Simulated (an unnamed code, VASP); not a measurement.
# The cost of calculations on Ca2AsI

The system is a crystal of composition Ca2AsI. A run at the G₀W₀@r²SCAN level (4 atoms, 4×4×4 k mesh) took 17 min in the unnamed code, on 2 threads of an Arm Neoverse V1.

Cell: 4 atoms, space group R-3m, edges of 7.875 Å, angles of 32.3°, 31.02 Å³ per atom. Single points, run with the unnamed code. Settings: no spin polarisation.
- PBE (plane waves to 420 eV with PAW; 8×8×8 mesh; also forces, stress and bands on a path): 7.7 s on 2 threads of an Arm Neoverse V2; gap 1.54 eV, pressure 0.4 GPa, largest force 0.021 eV/Å
- r²SCAN (plane waves to 500 eV with PAW; 6×6×6 mesh; also forces and stress): 8.7 s on 2 threads of an Arm Neoverse V2; gap 1.88 eV, pressure 0.0 GPa, largest force 0.000 eV/Å
- HSE06 (plane waves to 420 eV with PAW; 4×4×4 mesh; also forces, stress and bands on a path): 67 s on 4 threads of an Arm Neoverse V2; gap 2.25 eV, pressure 0.3 GPa, largest force 0.032 eV/Å
- HSE06 (plane waves to 420 eV with PAW; 6×6×6 mesh; also forces, stress, bands on a path and fields on a grid): 4.7 min on 4 threads of an Arm Neoverse V1; gap 2.25 eV, pressure 0.2 GPa, largest force 0.021 eV/Å
- G₀W₀@r²SCAN (plane waves to 500 eV with PAW; 4×4×4 mesh; 466 empty bands; screening to 140 eV; contour deformation): 17 min on 2 threads of an Arm Neoverse V1; gap 2.89 eV

No ratio to PBE is drawn for the higher levels, since the runs differ in hardware or settings. The 2.89 eV of G₀W₀@r²SCAN is a quasiparticle gap; its starting point has 1.88 eV.

Starting cell: 4 atoms, space group R-3m, edges of 7.852 Å, angles of 32.5°, 31.10 Å³ per atom. Relaxation of cell and atoms, computed with VASP 6.6.1. Settings: plane waves to 600 eV with PAW (As, Ca_sv, I); an 8×8×8 k mesh; no spin polarisation; r²SCAN. Result: relaxed volume 31.12 Å³/atom, gap 1.87 eV.

The G₀W₀@r²SCAN run was launched with `dft run input.yaml --threads 2 --pin off --max-ram 3686MiB --backend cpu --events-out ev --progress --plain --runs-dir out`.

Times are wall-clock times, each measured once on a shared host, where other jobs can slow it. The unnamed code was a development build of December 2026, and later builds may differ in speed. Gaps are read on the k mesh, which can miss the band edges. The results hold for the settings shown, and need not be converged.
